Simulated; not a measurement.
# The cost of calculations on C12H16Zr

C12H16Zr has 29 atoms, and is taken here as neutral and with spin multiplicity 1. A run at the MP2/def2-SVP level (279 basis functions) needed 14 s, on 4 threads of an Arm Neoverse V2, building on an earlier run. Every run below took under a minute.

Neighbour distances: Zr–C 2.27 to 2.56 Å, C–C 1.42 to 1.43 Å, C–H 1.09 to 1.11 Å. Single points, computed with an electronic-structure code. Settings: no search from other starts; core potential. Each run used 4 threads of an Arm Neoverse V2.

| Method | Basis | Energy (hartree) | Correlation energy (hartree) | HOMO–LUMO gap (eV) | Wall time | Notes |
| --- | --- | --- | --- | --- | --- | --- |
| PBE-D4 | def2-TZVP (508 functions) | −513.60000 | – | 3.60 | 16 s | started from an earlier run |
| r²SCAN-D4 | def2-TZVP (508 functions) | −513.94830 | – | 4.01 | 31 s | started from an earlier run |
| BHLYP-D4 | def2-TZVP (508 functions) | −513.81731 | – | 7.58 | 38 s | started from an earlier run |
| PBE0-D4 | def2-TZVP (508 functions) | −513.63601 | – | 5.69 | 35 s | started from an earlier run |
| B2GP-PLYP | def2-mTZVPP (341 functions) | −513.38176 | – | – | 35 s | 12 frozen orbitals |
| MP2 | def2-SVP (279 functions) | −511.87658 | −1.94175 | – | 14 s | 12 frozen orbitals; started from an earlier run |

No ratio to PBE-D4/def2-TZVP is drawn for the higher levels, because of different settings or a start from an earlier run.

The MP2/def2-SVP run was launched with `dft run in.yaml --threads 4 --pin off --events-out ev --progress --plain --max-ram 6963MiB`.

Times are wall-clock times, each measured once on a shared host, where other jobs can slow it. The program was a development build of December 2026, and later builds may differ in speed. The results hold for the settings shown, and need not be converged.
